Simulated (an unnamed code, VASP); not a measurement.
What r²SCAN cost for Cu2SiTe3

The system is a crystal of composition Cu2SiTe3. A relaxation of cell and atoms at the r²SCAN+rVV10 level (6 atoms, 4×4×6 k mesh) needed 12 min in the unnamed code, on 2 threads of an Arm Neoverse V1.

Starting cell: 6 atoms, space group Cmmm, edges of 6.223, 6.223 and 4.519 Å, angles of 90°, 90° and 124.5°, 24.03 Å³ per atom. Relaxation of cell and atoms, run with the unnamed code. Settings: plane waves to 500 eV with PAW; a 4×4×6 k mesh; no spin polarisation. r²SCAN+rVV10 took 12 min on 2 threads of an Arm Neoverse V1. Result: relaxed volume 24.47 Å³/atom, no gap.

Starting cell: 6 atoms, space group Cmmm, edges of 6.065, 6.065 and 4.815 Å, angles of 90°, 90° and 118.5°, 25.95 Å³ per atom. Relaxation of cell and atoms, run with VASP 6.6.1. Settings: plane waves to 600 eV with PAW (Cu, Si, Te); a 4×4×4 k mesh; no spin polarisation; PBEsol. Result: relaxed volume 23.90 Å³/atom, no gap.

The r²SCAN+rVV10 run was launched with:
    dft run input.yaml --threads 2 --pin off --max-ram 2211MiB --backend cpu --events-out ev --progress --plain --runs-dir out

Each time is the wall time of a single run on a shared host, where other jobs can slow it. The times of the unnamed code are those of a development build of December 2026. Results belong to these settings; their convergence is not shown here.
